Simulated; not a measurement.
# Timings for CH6F3GeNSi: r²SCAN, CCSD(T) and more

CH6F3GeNSi (SMILES N[SiH2][GeH2][C](F)(F)F) has 13 atoms, and is taken here as neutral and with spin multiplicity 1. A run at the CCSD(T)/def2-SVP level (150 basis functions) needed 35 s, on 2 threads of an Intel Xeon 6975P-C (Granite Rapids). Every run below took under a minute.

Neighbour distances include: Ge–Si 2.39 Å, Ge–C 2.00 Å, Si–N 1.74 Å, C–F 1.34 to 1.36 Å. Single points, run with an electronic-structure code. Hardware for each run: 2 threads of an Intel Xeon 6975P-C (Granite Rapids).

| Method | Basis | Energy (hartree) | Correlation energy (hartree) | Wall time | Notes |
| --- | --- | --- | --- | --- | --- |
| MP2 | def2-TZVPP (329 functions) | −2760.13946 | −1.50174 | 16 s | 19 frozen orbitals |
| CCSD(T) | def2-SVP (150 functions) | −2759.03377 | −1.25532 | 35 s | 19 frozen orbitals |

No cost ratio is given, since the runs differ in settings.

Another geometry was used too. Neighbour distances include: Ge–Si 2.36 Å, Ge–C 2.00 Å, Si–N 1.72 Å, C–F 1.34 to 1.35 Å. Single point, computed with an electronic-structure code. Settings: def2-SVP (150 functions); no search from other starts. r²SCAN-D4 took 1.9 s on 2 threads of an Intel Xeon 6975P-C (Granite Rapids). Result: energy −2761.64828 hartree, HOMO–LUMO gap 5.44 eV.

The CCSD(T)/def2-SVP run was launched with `dft run input.yaml --threads 2 --pin off --max-ram 5220MiB --events-out events.jsonl --progress --plain --runs-dir runs`.

Times are wall-clock times, each measured once on a host shared with other jobs, which makes it rough. The times of the program are those of a development build of December 2026. Unless noted, its times include a search for a lower state from other starts. The results hold for the settings shown, and need not be converged.
